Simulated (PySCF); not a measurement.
# What revPBE and ωB97X cost for CCeO3

CCeO3 has 5 atoms, and is taken here as neutral and with spin multiplicity 1. A run at the ωB97X level (87 basis functions) finished in 5.1 s in PySCF, on 2 threads of an Arm Neoverse V2, building on an earlier run. Every run below took under ten seconds.

Neighbour distances: Ce–O 2.26 Å, Ce–C 2.74 Å, C–O 1.20 to 1.35 Å. Single points with forces, run with PySCF 2.14.0. Settings: Ce lcecp-0-SVP with ECP48, O def2-SVP, C def2-SVP (87 functions); density fitting; 2 f electrons in the core, outside the multiplicity; started from an earlier run. Each run used 2 threads of an Arm Neoverse V2.
- revPBE: 4.2 s; energy −290.30089 hartree, HOMO–LUMO gap 1.55 eV, dipole 12.23 D
- ωB97X: 5.1 s; energy −290.26859 hartree, HOMO–LUMO gap 7.37 eV, dipole 14.19 D

No cost ratio is given, because of a start from an earlier run.

The ωB97X run was launched with `OMP_NUM_THREADS=2 python run.py`.

Each time is the wall time of a single run on a host shared with other jobs, which makes it rough. Results belong to these settings; their convergence is not shown here.
